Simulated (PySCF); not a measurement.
# CH7BO2P: results and run times by method

CH7BO2P (SMILES C[OH+]B(O)P) has 12 atoms, and is taken here with a charge of +1 and with spin multiplicity 1. An NMR calculation at the PBE0/pcSseg-1 level (127 basis functions) took 13 s in PySCF, on 1 thread of an Intel Xeon Platinum 8259CL (Cascade Lake).

Neighbour distances include: B–P 1.91 Å, C–O 1.47 Å, B–O 1.32 to 1.49 Å, P–H 1.42 to 1.43 Å. NMR calculation, run with PySCF 2.14.0 (with in-house routines). Settings: pcSseg-1 (127 functions); density fitting. PBE0 took 13 s on 1 thread of an Intel Xeon Platinum 8259CL (Cascade Lake). Result: mean C shielding 121.9 ppm, mean H shielding 26.82 ppm, HOMO–LUMO gap 6.99 eV.

The geometry is the same as above. Single point, computed with PySCF 2.14.0 (with in-house routines). Settings: def2-TZVP (203 functions); density fitting. ωB97X-D3(BJ) took 14 s on 1 thread of an Intel Xeon Platinum 8259CL (Cascade Lake). Result: energy −558.94474 hartree, HOMO–LUMO gap 11.30 eV.

Each time is the wall time of a single run on a shared host, where other jobs can slow it. The results hold for the settings shown, and need not be converged.
